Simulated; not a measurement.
# The cost of calculations on VGaO3

The system is a crystal of composition VGaO3. A run at the r²SCAN level (20 atoms, 7×4×7 k mesh) needed 5.1 min, on 1 thread of an Intel Xeon Platinum 8488C (Sapphire Rapids). Every run below took under ten minutes.

Cell: 20 atoms, space group Pnma, edges of 5.136, 7.876 and 5.139 Å, angles of 90°, 10.39 Å³ per atom. Single points with forces, stress, populations and field gradients, computed with an electronic-structure code. Settings: a 7×4×7 k mesh; no spin polarisation. Each run used 1 thread of an Intel Xeon Platinum 8488C (Sapphire Rapids).

| Method | Basis | Gap (eV) | Pressure (GPa) | Largest force (eV/Å) | Wall time | Notes |
| --- | --- | --- | --- | --- | --- | --- |
| PBE | PAW, 420 eV | none | −6.1 | 0.892 | 2.7 min |  |
| r²SCAN | PAW, 500 eV | none | −13.0 | 0.669 | 5.1 min | also fields on a grid |

No ratio is drawn from the two times, since the runs differ in settings. The forces show that the atoms are well away from equilibrium. A busy host probably lengthened the runs of PBE and r²SCAN.

The r²SCAN run was launched with `dft run input.yaml --threads 1 --pin off --max-ram 2560MiB --backend cpu --events-out ev --progress --plain --runs-dir out`.

Times are wall-clock times, each measured once on a host shared with other jobs, which makes it rough. The program was a development build of December 2026, and later builds may differ in speed. Results belong to these settings; their convergence is not shown here.
